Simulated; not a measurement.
How long does r²SCAN take for C5H7ClO3?

C5H7ClO3 (SMILES O=C1COC(CCl)CO1) has 16 atoms, and is taken here as neutral and with spin multiplicity 1. A run at the r²SCAN-D4/def2-SVP level (165 basis functions) needed 2.5 s, on 4 threads of an Arm Neoverse V2. Every run below took under ten seconds.

Neighbour distances: C–Cl 1.77 Å, C–O 1.20 to 1.42 Å, C–C 1.52 to 1.53 Å, C–H 1.09 to 1.10 Å. Single points, computed with an electronic-structure code. Hardware for each run: 4 threads of an Arm Neoverse V2.

Method     Basis                     Energy (hartree)  Wall time  Notes
r²SCAN-D4  def2-SVP (165 functions)  −879.89914        2.5 s      no search from other starts
HF         STO-3G (56 functions)     −867.21741        0.26 s

No cost ratio is given, since the runs differ in settings.

The r²SCAN-D4/def2-SVP run was launched with:
    dft run input.yaml --threads 4 --pin off --max-ram 7830MiB --events-out events.jsonl --progress --plain --runs-dir runs

Times are wall-clock times, each measured once on a host shared with other jobs, which makes it rough. The program was a development build of December 2026, and later builds may differ in speed. Unless noted, its times include a search for a lower state from other starts. Results belong to these settings; their convergence is not shown here.
